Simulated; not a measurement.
# C5H6 at 2 levels of theory: results, times and hardware

C5H6 has 11 atoms, and is taken here as neutral and with spin multiplicity 3, which need not be its ground state. A run at the PBE0-DH/def2-TZVP level (191 basis functions) finished in 17 s, on 2 threads of an Arm Neoverse V1. Every run below took under a minute.

Neighbour distances: C–C 1.30 to 1.67 Å, C–H 1.09 to 1.10 Å. Single point with forces, run with an electronic-structure code. Settings: def2-SVPD (148 functions); unrestricted; density fitting; scalar-relativistic. revPBE-D4 took 14 s on 2 threads of an Arm Neoverse V1. Result: energy −193.75972 hartree, dipole 2.34 D.

Another geometry was used too. Neighbour distances: C–C 1.36 to 1.79 Å, C–H 0.98 to 1.17 Å. The geometry need not be a minimum. Single point, computed with an electronic-structure code. Settings: def2-TZVP (191 functions); unrestricted. PBE0-DH (5 frozen orbitals) took 17 s on 2 threads of an Arm Neoverse V1. Result: energy −193.62866 hartree.

The PBE0-DH/def2-TZVP run was launched with `dft run in.yaml --threads 2 --pin off --events-out ev --progress --plain --max-ram 4352MiB`.

Times are wall-clock times, each measured once on a host shared with other jobs, which makes it rough. The times of the program are those of a development build of December 2026. Unless noted, its times include a search for a lower state from other starts. The results hold for the settings shown, and need not be converged.
